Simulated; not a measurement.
# How long does r²SCAN take for AlN2HSeF?

AlN2HSeF (SMILES [N]=[N][Al]([F])[SeH]) has 6 atoms, and is taken here as neutral and with spin multiplicity 2. A run at the r²SCAN-D4/def2-SVP level (97 basis functions) needed 5.4 s, on 2 threads of an Arm Neoverse V1. Every run below took under ten seconds.

Neighbour distances include: Al–Se 2.33 Å, Al–F 1.65 Å, Al–N 1.88 Å, N–N 1.15 Å. Single points, computed with an electronic-structure code. Settings: unrestricted. Each one ran with 2 threads of an Arm Neoverse V1.

| Method | Basis | Energy (hartree) | Wall time | Notes |
| --- | --- | --- | --- | --- |
| r²SCAN-D4 | def2-SVP (97 functions) | −2853.35280 | 5.4 s | no search from other starts |
| HF | STO-3G (43 functions) | −2818.74706 | 0.83 s |  |

No cost ratio is given, since the runs differ in settings.

The r²SCAN-D4/def2-SVP run was launched with `dft run input.yaml --threads 2 --pin off --max-ram 4350MiB --events-out events.jsonl --progress --plain --runs-dir runs`.

Times are wall-clock times, each measured once on a host shared with other jobs, which makes it rough. The program was a development build of December 2026, and later builds may differ in speed. Unless noted, its times include a search for a lower state from other starts. The results hold for the settings shown, and need not be converged.
